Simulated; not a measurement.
CH2S2Si at 6 levels of theory: results, times and hardware

CH2S2Si has 6 atoms, and is taken here as neutral and with spin multiplicity 1. A run at the CCSD(T)/def2-TZVPP level (185 basis functions) needed 76 s, on 2 threads of an Arm Neoverse N1. Every run below took under five minutes.

Neighbour distances include: Si–S 1.95 Å, C–S 1.58 Å, Si–C 1.76 Å, S–H 1.38 Å. Single points, run with an electronic-structure code. Settings: def2-TZVPP (185 functions). Each run used 2 threads of an Arm Neoverse N1.

Method     Energy (hartree)  Correlation energy (hartree)  HOMO–LUMO gap (eV)  Wall time  Notes
PBE-D4     −1124.63508       –                             –                   4.0 s
r²SCAN-D4  −1125.06307       –                             –                   9.0 s
B3LYP-D4   −1125.22858       –                             –                   5.5 s
PBE0-D4    −1124.71881       –                             3.21                6.0 s
ωB97M-V    −1125.08340       –                             –                   18 s
CCSD(T)    −1123.67786       −0.67496                      –                   76 s       16 frozen orbitals

At the same numerical settings on the same kind of machine, r²SCAN-D4 took about 2.3 times as long as PBE-D4, ωB97M-V about 4.4 times and CCSD(T) about 19 times.

The CCSD(T) run was launched with:
    dft run in.yaml --threads 2 --pin off --events-out ev --progress --plain --max-ram 4352MiB

Times are wall-clock times, each measured once on a host shared with other jobs, which makes it rough. The program was a development build of December 2026, and later builds may differ in speed. Unless noted, its times include a search for a lower state from other starts. Results belong to these settings; their convergence is not shown here.
